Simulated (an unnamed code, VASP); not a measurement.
# The cost of calculations on ZrSi23O47

The system is a supercell of composition ZrSi23O47. A run at the HSE06 level (71 atoms, 1×1×1 k mesh) took 55 s in the unnamed code, on 8 threads of an Arm Neoverse V2.

Cell: 71 atoms, edges of 10.042, 10.042 and 11.019 Å, angles of 90°, 90° and 120°, 13.55 Å³ per atom. Single points with forces, computed with the unnamed code. Settings: no spin polarisation. Each run used 8 threads of an Arm Neoverse V2.

| Method | Basis | k mesh | Gap (eV) | Largest force (eV/Å) | Wall time |
| --- | --- | --- | --- | --- | --- |
| PBE | PAW (an earlier set), 420 eV | 1×1×1 shifted | 3.55 | 0.049 | 7.8 s |
| r²SCAN | PAW (an earlier set), 500 eV | 1×1×1 | 3.97 | 0.483 | 7.6 s |
| HSE06 | PAW (an earlier set), 420 eV | 1×1×1 | 4.88 | 0.576 | 55 s |

No ratio to PBE is drawn for r²SCAN or HSE06, since the runs differ in settings.

Cell: 71 atoms, edges of 10.042, 10.042 and 11.019 Å, angles of 90°, 90° and 120°, 13.55 Å³ per atom. Its atoms' positions may differ from those above. Single points with forces and stress, computed with VASP 6.6.1. Settings: plane waves to 520 eV with PAW (O, Si, Zr_sv); a 1×1×1 k mesh; no spin polarisation.

| Method | Gap (eV) | Pressure (GPa) | Largest force (eV/Å) | Hardware | Notes |
| --- | --- | --- | --- | --- | --- |
| PBE | 3.43 | 0.6 | 0.098 | 1 MPI rank, AMD EPYC (Zen 5) |  |
| HSE06 | 4.74 | −4.6 | 0.596 | 1 × NVIDIA H100 + 4 MPI ranks, AMD EPYC 7R13 (Zen 3) | PRECFOCK = Fast; also fields on a grid |

The gap is 1.31 eV wider with HSE06 than with PBE.

The HSE06 (unnamed code) run was launched with `dft run input.yaml --threads 8 --pin off --max-ram 19783MiB --backend cpu --events-out ev --progress --plain --runs-dir out`.

Times are wall-clock times, each measured once on a host shared with other jobs, which makes it rough. The unnamed code was a development build of December 2026, and later builds may differ in speed. Gaps lie between the cell's highest filled and lowest empty level on the k mesh. The 1×1×1 mesh is coarse, and a denser one would cost more. The results hold for the settings shown, and need not be converged.
